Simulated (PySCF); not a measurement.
# C6H6F: results and run times by method

C6H6F (SMILES F[C-]1C=CCC=C1) has 13 atoms, and is taken here with a charge of −1 and with spin multiplicity 1. A run at the PBE0-D3(BJ)/ma-def2-SVP level (156 basis functions) finished in 11 s in PySCF, on 1 thread of an Arm Neoverse V1. Every run below took under a minute.

Neighbour distances: C–F 1.39 Å, C–C 1.38 to 1.51 Å, C–H 1.10 to 1.13 Å. Single points, run with PySCF 2.14.0 (with in-house routines). Settings: ma-def2-SVP (156 functions); density fitting. Each one ran with 1 thread of an Arm Neoverse V1.

| Method | Energy (hartree) | HOMO–LUMO gap (eV) | Wall time | Notes |
| --- | --- | --- | --- | --- |
| BP86-D3(BJ) | −331.83526 | 2.15 | 15 s |  |
| PBE0-D3(BJ) | −331.45197 | 3.24 | 11 s | also fields on a grid |

No cost ratio is given, since the runs differ in settings. The highest filled level lies above zero in at least one run, where the extra charge is then held only by the finite basis.

Each time is the wall time of a single run on a host shared with other jobs, which makes it rough. The results hold for the settings shown, and need not be converged.
